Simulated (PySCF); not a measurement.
# C4H5BCl2 at 4 levels of theory: results, times and hardware

C4H5BCl2 (SMILES ClBC=C1CC1Cl) has 12 atoms, and is taken here as neutral and with spin multiplicity 1. An NMR calculation at the PBE0/pcSseg-1 level (158 basis functions) finished in 17 s in PySCF, on 1 thread of an Arm Neoverse V2.

Neighbour distances include: C–Cl 1.76 Å, B–Cl 1.75 Å, C–C 1.34 to 1.52 Å, B–C 1.54 Å. NMR calculations, run with PySCF 2.14.0 (with in-house routines). Settings: pcSseg-1 (158 functions); density fitting. Hardware for each run: 1 thread of an Arm Neoverse V2.

| Method | Mean C shielding (ppm) | Mean H shielding (ppm) | HOMO–LUMO gap (eV) | Wall time |
| --- | --- | --- | --- | --- |
| BLYP | 85.8 | 27.29 | 3.48 | 19 s |
| OPBE | 99.7 | 27.03 | 3.50 | 23 s |
| PBE0 | 96.6 | 27.15 | 5.63 | 17 s |
| mPW1PW91 | 95.7 | 27.22 | 5.66 | 17 s |

At the same numerical settings on the same kind of machine, PBE0 took about 0.86 times as long as BLYP. A ratio under one can come from fewer iterations or a quieter host.

Times are wall-clock times, each measured once on a host shared with other jobs, which makes it rough. Results belong to these settings; their convergence is not shown here.
